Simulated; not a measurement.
# What PBE and r²SCAN cost for Cr3Ni

The system is a crystal of composition Cr3Ni. A relaxation of cell and atoms at the r²SCAN level (8 atoms, 4×4×4 k mesh) needed 2.6 min, on 1 thread of an Arm Neoverse V1. Every run below took under five minutes.

Starting cell: 8 atoms, space group Pm-3n, edges of 4.525 Å, angles of 90°, 11.58 Å³ per atom. Relaxations of cell and atoms, computed with an electronic-structure code. Further output: populations. Settings: spin-polarised.
- PBE (plane waves to 420 eV with PAW; 8×8×8 mesh): 3.7 min on 1 thread of an Arm Neoverse V2; relaxed volume 11.38 Å³/atom, no gap, net moment 0.00 μB
- r²SCAN (plane waves to 500 eV with PAW; 4×4×4 mesh): 2.6 min on 1 thread of an Arm Neoverse V1; relaxed volume 11.26 Å³/atom, no gap, net moment 5.00 μB

No ratio is drawn from the two times, since the runs differ in hardware and settings.

The r²SCAN run was launched with `dft run input.yaml --threads 1 --pin off --max-ram 3072MiB --backend cpu --events-out ev --progress --plain --runs-dir out`.

Each time is the wall time of a single run on a shared host, where other jobs can slow it. The times of the program are those of a development build of December 2026. With spin, its times can include a search for a lower state. Some runs may not have reached the lowest state. The results hold for the settings shown, and need not be converged.
